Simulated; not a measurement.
C10H25NbO5: results and run times by method

C10H25NbO5 has 41 atoms, and is taken here as neutral and with spin multiplicity 1. A run at the RPA@PBE/def2-SVP level (366 basis functions) took 13 s, on one NVIDIA H100 GPU and 2 threads of an AMD EPYC 7R13 (Zen 3), building on an earlier run. Every run below took under a minute.

Neighbour distances: Nb–O 1.91 to 1.94 Å, C–O 1.40 to 1.41 Å, C–C 1.52 to 1.53 Å, C–H 1.11 to 1.12 Å. Single points, computed with an electronic-structure code. Settings: no search from other starts. Each one ran with one NVIDIA H100 GPU and 2 threads of an AMD EPYC 7R13 (Zen 3).

Method     Basis                      Energy (hartree)  Correlation energy (hartree)  HOMO–LUMO gap (eV)  Dipole (D)  Wall time  Notes
PBE-D4     def2-SVP (366 functions)   −827.98621        –                             4.19                –           8.5 s      core potential; started from an earlier run
r²SCAN-D4  def2-TZVP (655 functions)  −829.36990        –                             4.55                0.77        18 s       density fitting; core potential; started from an earlier run; also forces
HF         STO-3G (127 functions)     −4474.17148       –                             13.82               –           9.5 s
B3LYP-D4   def2-TZVP (655 functions)  −829.84594        –                             5.96                0.78        19 s       density fitting; core potential; started from an earlier run; also forces
HSE06-D4   def2-TZVP (655 functions)  −828.81970        –                             5.62                –           12 s       density fitting; core potential; started from an earlier run
PBE0-D4    def2-SVP (366 functions)   −828.00064        –                             6.42                –           11 s       core potential; started from an earlier run
MP2        def2-SVP (366 functions)   −826.23941        −2.71986                      –                   –           11 s       15 frozen orbitals; core potential; started from an earlier run
RPA@PBE    def2-SVP (366 functions)   −827.64785        −4.31395                      –                   –           13 s       15 frozen orbitals; core potential; started from an earlier run

No ratio to PBE-D4/def2-SVP is drawn for the higher levels, because of different settings or a start from an earlier run. A busy host probably lengthened several of these runs.

The RPA@PBE/def2-SVP run was launched with:
    dft run in.yaml --threads 2 --pin off --events-out ev --progress --plain --max-ram 32768MiB --backend cuda --devices 0, --max-vram 18GiB

Times are wall-clock times, each measured once on a shared host, where other jobs can slow it. Other jobs may have used the GPU too. The program was a development build of December 2026, and later builds may differ in speed. The results hold for the settings shown, and need not be converged.
